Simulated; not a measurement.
# How long does CCSD(T) take for C2H10NPSi?

C2H10NPSi (SMILES CN[SiH](C)P) has 15 atoms, and is taken here as neutral and with spin multiplicity 1. A run at the CCSD(T)/def2-SVP level (128 basis functions) finished in 17 s, on 2 threads of an Intel Xeon at 2.7 GHz. Every run below took under a minute.

Neighbour distances include: Si–P 2.28 Å, Si–N 1.75 Å, Si–C 1.89 Å, C–N 1.45 Å. Single points, computed with an electronic-structure code. Hardware for each run: 2 threads of an Intel Xeon at 2.7 GHz.

| Method | Basis | Energy (hartree) | Correlation energy (hartree) | Wall time | Notes |
| --- | --- | --- | --- | --- | --- |
| MP2 | def2-TZVPP (317 functions) | −766.63814 | −0.85349 | 12 s | 13 frozen orbitals |
| CCSD(T) | def2-SVP (128 functions) | −766.18969 | −0.78067 | 17 s | 13 frozen orbitals |

No cost ratio is given, since the runs differ in settings.

Another geometry was used too. Neighbour distances include: Si–P 2.25 Å, Si–N 1.72 Å, Si–C 1.92 Å, C–N 1.44 Å. Single point, run with an electronic-structure code. Settings: def2-SVP (128 functions); no search from other starts. r²SCAN-D4 took 3.6 s on 2 threads of an Intel Xeon at 2.7 GHz. Result: energy −767.41681 hartree.

The CCSD(T)/def2-SVP run was launched with `dft run input.yaml --threads 2 --pin off --max-ram 4350MiB --events-out events.jsonl --progress --plain --runs-dir runs`.

Each time is the wall time of a single run on a host shared with other jobs, which makes it rough. The times of the program are those of a development build of December 2026. Unless noted, its times include a search for a lower state from other starts. The results hold for the settings shown, and need not be converged.
